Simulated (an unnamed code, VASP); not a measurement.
The cost of calculations on WAl30O48

The system is a supercell of composition WAl30O48. A run at the HSE06 level (79 atoms, 1×1×1 k mesh) finished in 12 min in VASP, on one NVIDIA H100 GPU and 4 MPI ranks on an AMD EPYC 7R13 (Zen 3).

Cell: 79 atoms, edges of 10.361 Å, angles of 55.3°, 8.87 Å³ per atom. Single points with forces and stress, computed with VASP 6.6.1. Settings: a 1×1×1 k mesh; no spin polarisation.

Method  Basis                      Gap (eV)  Pressure (GPa)  Largest force (eV/Å)  Wall time  Hardware                                              Notes
PBE     PAW (Al, O, W_sv), 520 eV  1.88      2.9             0.232                 8.5 min    1 MPI rank, Intel Xeon
r²SCAN  PAW (Al, O, W_sv), 580 eV  2.15      −5.0            0.291                 29 min     1 MPI rank, Intel Xeon
HSE06   PAW (Al, O, W_sv), 520 eV  3.29      −5.4            0.503                 12 min     1 × NVIDIA H100 + 4 MPI ranks, AMD EPYC 7R13 (Zen 3)  PRECFOCK = Fast

No ratio to PBE is drawn for r²SCAN or HSE06, since the runs differ in hardware or settings. From PBE to HSE06 the gap goes from 1.88 to 3.29 eV. The times of r²SCAN and HSE06 include a first step with PBE, which took 11 min and 3.1 min. A busy host probably lengthened the run of HSE06.

The cell is the same as above. Single points with forces, computed with the unnamed code. Settings: a 1×1×1 k mesh; no spin polarisation. Hardware for each run: 8 threads of an AMD EPYC 9R14 (Zen 4).

Method  Basis                         Gap (eV)  Largest force (eV/Å)  Notes
PBE     PAW (an earlier set), 420 eV  1.91      0.007                 started from an earlier run
r²SCAN  PAW (an earlier set), 500 eV  2.16      0.310
HSE06   PAW (an earlier set), 420 eV  3.32      0.700                 started from an earlier run; also populations and analysis of states

No ratio to PBE is drawn for r²SCAN or HSE06, since the runs differ in settings. From PBE to HSE06 the gap goes from 1.91 to 3.32 eV.

Each step of the HSE06 (VASP) run was launched with:
    mpirun -np 4 vasp_gam > vasp.out

Times are wall-clock times, each measured once on a host shared with other jobs, which makes it rough. Other jobs may have used the GPU too. Gaps lie between the cell's highest filled and lowest empty level on the k mesh. The 1×1×1 mesh is coarse, and a denser one would cost more. The results hold for the settings shown, and need not be converged.
